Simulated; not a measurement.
# Timings for CH7BGaGeLi: HF and r²SCAN

CH7BGaGeLi has 12 atoms, and is taken here as neutral and with spin multiplicity 1. A run at the r²SCAN-D4/def2-SVP level (136 basis functions) took 11 s, on 2 threads of an AMD EPYC (Zen 3). Every run below took under a minute.

Neighbour distances include: Ga–C 2.29 Å, B–Ge 1.99 Å, Li–Ge 2.65 Å, Li–Ga 2.84 Å. Single points, computed with an electronic-structure code. Each one ran with 2 threads of an AMD EPYC (Zen 3).

| Method | Basis | Energy (hartree) | Wall time | Notes |
| --- | --- | --- | --- | --- |
| r²SCAN-D4 | def2-SVP (136 functions) | −4075.83092 | 11 s | no search from other starts |
| HF | STO-3G (58 functions) | −4025.70944 | 12 s |  |

No cost ratio is given, since the runs differ in settings.

The r²SCAN-D4/def2-SVP run was launched with `dft run input.yaml --threads 2 --pin off --max-ram 4350MiB --events-out events.jsonl --progress --plain --runs-dir runs`.

Each time is the wall time of a single run on a shared host, where other jobs can slow it. The program was a development build of December 2026, and later builds may differ in speed. Unless noted, its times include a search for a lower state from other starts. Results belong to these settings; their convergence is not shown here.
